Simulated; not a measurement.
# What PBE and r²SCAN cost for Ba16Re6O37

The system is a periodic cell of composition Ba16Re6O37. A run at the r²SCAN level (59 atoms, 4×4×2 k mesh) took 9.1 min, on 4 threads of an Intel Xeon at 2.5 GHz (Skylake/Cascade Lake). Every run below took under ten minutes.

Cell: 59 atoms, space group C2/m, edges of 10.972, 10.972 and 15.835 Å, angles of 92.4°, 92.4° and 31.6°, 16.89 Å³ per atom. Single points with forces, stress, populations and field gradients, computed with an electronic-structure code. Settings: a 4×4×2 k mesh; no spin polarisation. Each one ran with 4 threads of an Intel Xeon at 2.5 GHz (Skylake/Cascade Lake).
- PBE (plane waves to 420 eV with PAW): 4.1 min; gap 1.55 eV, pressure −2.6 GPa, largest force 0.408 eV/Å
- r²SCAN (plane waves to 500 eV with PAW; also fields on a grid): 9.1 min; gap 1.69 eV, pressure −5.8 GPa, largest force 0.938 eV/Å

No ratio is drawn from the two times, since the runs differ in settings.

The r²SCAN run was launched with `dft run input.yaml --threads 4 --pin off --max-ram 8192MiB --backend cpu --events-out ev --progress --plain --runs-dir out`.

Times are wall-clock times, each measured once on a shared host, where other jobs can slow it. The program was a development build of December 2026, and later builds may differ in speed. Gaps are read on the k mesh, which can miss the band edges. The results hold for the settings shown, and need not be converged.
